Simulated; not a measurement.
# BeSnAs2 at 2 levels of theory: results, times and hardware

The system is a crystal of composition BeSnAs2. A run at the HSE06 level (4 atoms, 4×4×4 k mesh) finished in 48 s, on 4 threads of an Intel Xeon Platinum 8375C (Ice Lake). Every run below took under a minute.

Cell: 4 atoms, space group R3m, edges of 6.943 Å, angles of 33.3°, 22.45 Å³ per atom. Single points with forces and stress, run with an electronic-structure code. Settings: plane waves to 420 eV with PAW; no spin polarisation. Hardware for each run: 4 threads of an Intel Xeon Platinum 8375C (Ice Lake).

| Method | k mesh | Gap (eV) | Pressure (GPa) | Largest force (eV/Å) | Wall time | Notes |
| --- | --- | --- | --- | --- | --- | --- |
| PBEsol | 6×6×6 | 0.05 | −0.8 | 0.208 | 3.0 s |  |
| HSE06 | 4×4×4 | 0.76 | −0.2 | 0.062 | 48 s | also fields on a grid |

No ratio is drawn from the two times, since the runs differ in settings.

The HSE06 run was launched with `dft run input.yaml --threads 4 --pin off --max-ram 3686MiB --backend cpu --events-out ev --progress --plain --runs-dir out`.

Times are wall-clock times, each measured once on a host shared with other jobs, which makes it rough. The times of the program are those of a development build of December 2026. Gaps are read on the k mesh, which can miss the band edges. The results hold for the settings shown, and need not be converged.
